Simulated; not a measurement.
# What PBE and CCSD(T) cost for CH8GeO

CH8GeO has 11 atoms, and is taken here as neutral and with spin multiplicity 1. A run at the CCSD(T)/def2-TZVPP level (222 basis functions) took 72 s, on 4 threads of an Arm Neoverse V2. Every run below took under five minutes.

Neighbour distances: Ge–C 1.95 Å, Ge–H 1.54 Å, O–H 0.96 Å, C–H 1.09 Å. No bond of normal length joins CH6Ge and H2O, which come within 2.61 Å. The geometry need not be a minimum. Single points, run with an electronic-structure code. Each one ran with 4 threads of an Arm Neoverse V2.

| Method | Basis | Energy (hartree) | Correlation energy (hartree) | HOMO–LUMO gap (eV) | Wall time | Notes |
| --- | --- | --- | --- | --- | --- | --- |
| BLYP-D4 | def2-TZVPP (222 functions) | −2195.20759 | – | – | 1.3 s |  |
| PBE-D4 | def2-TZVPP (222 functions) | −2194.72928 | – | – | 1.1 s |  |
| B97M-V | def2-TZVPP (222 functions) | −2194.78368 | – | – | 6.0 s |  |
| r²SCAN-D4 | def2-TZVPP (222 functions) | −2195.11696 | – | – | 2.4 s |  |
| HF | STO-3G (36 functions) | −2167.62775 | – | – | 0.10 s |  |
| B3LYP-D4 | def2-TZVPP (222 functions) | −2195.26014 | – | – | 1.4 s |  |
| PBE0-D4 | def2-TZVPP (222 functions) | −2194.79759 | – | 9.31 | 1.6 s |  |
| ωB97M-V | def2-TZVPP (222 functions) | −2195.00534 | – | – | 4.8 s |  |
| PBE-QIDH | def2-TZVPP (222 functions) | −2194.45493 | – | – | 2.9 s | 11 frozen orbitals |
| MP2 | def2-QZVPP (443 functions) | −2193.86478 | −1.01600 | – | 13 s | 11 frozen orbitals |
| RPA@PBE | def2-TZVPP (222 functions) | −2193.93407 | −1.18110 | – | 3.3 s | 11 frozen orbitals |
| CCSD(T) | def2-TZVPP (222 functions) | −2193.57891 | −0.77823 | – | 72 s | 11 frozen orbitals |

With matching settings and hardware, PBE-QIDH/def2-TZVPP took about 2.5 times as long as PBE-D4/def2-TZVPP, RPA@PBE/def2-TZVPP about 2.9 times and CCSD(T)/def2-TZVPP about 62 times. No ratio to PBE-D4/def2-TZVPP is drawn for MP2/def2-QZVPP, since the runs differ in settings.

The CCSD(T)/def2-TZVPP run was launched with `dft run in.yaml --threads 4 --pin off --events-out ev --progress --plain --max-ram 9574MiB`.

Each time is the wall time of a single run on a shared host, where other jobs can slow it. The program was a development build of December 2026, and later builds may differ in speed. Unless noted, its times include a search for a lower state from other starts. Results belong to these settings; their convergence is not shown here.
